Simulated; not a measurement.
Si15O32 at 2 levels of theory: results, times and hardware

The system is a supercell of composition Si15O32 with a charge of −2 per cell. A run at the r²SCAN level (47 atoms, 1×1×1 k mesh) finished in 9.7 s, on 8 threads of an Intel Xeon 6975P-C (Granite Rapids). Every run below took under ten seconds.

Cell: 47 atoms, edges of 10.098 Å, angles of 119.6°, 119.6° and 90.7°, 15.59 Å³ per atom. Single points with forces, computed with an electronic-structure code. Settings: a 1×1×1 k mesh; no spin polarisation. Hardware for each run: 8 threads of an Intel Xeon 6975P-C (Granite Rapids).

Method  Basis                         Gap (eV)  Largest force (eV/Å)  Wall time  Notes
PBE     PAW (an earlier set), 420 eV  0.01      0.028                 0.86 s     started from an earlier run
r²SCAN  PAW (an earlier set), 500 eV  0.02      0.524                 9.7 s

No cost ratio is given, since the runs differ in settings.

The r²SCAN run was launched with:
    dft run input.yaml --threads 8 --pin off --max-ram 18841MiB --backend cpu --events-out ev --progress --plain --runs-dir out

Times are wall-clock times, each measured once on a host shared with other jobs, which makes it rough. The program was a development build of December 2026, and later builds may differ in speed. Gaps lie between the cell's highest filled and lowest empty level on the k mesh. The 1×1×1 mesh is coarse, and a denser one would cost more. The results hold for the settings shown, and need not be converged.
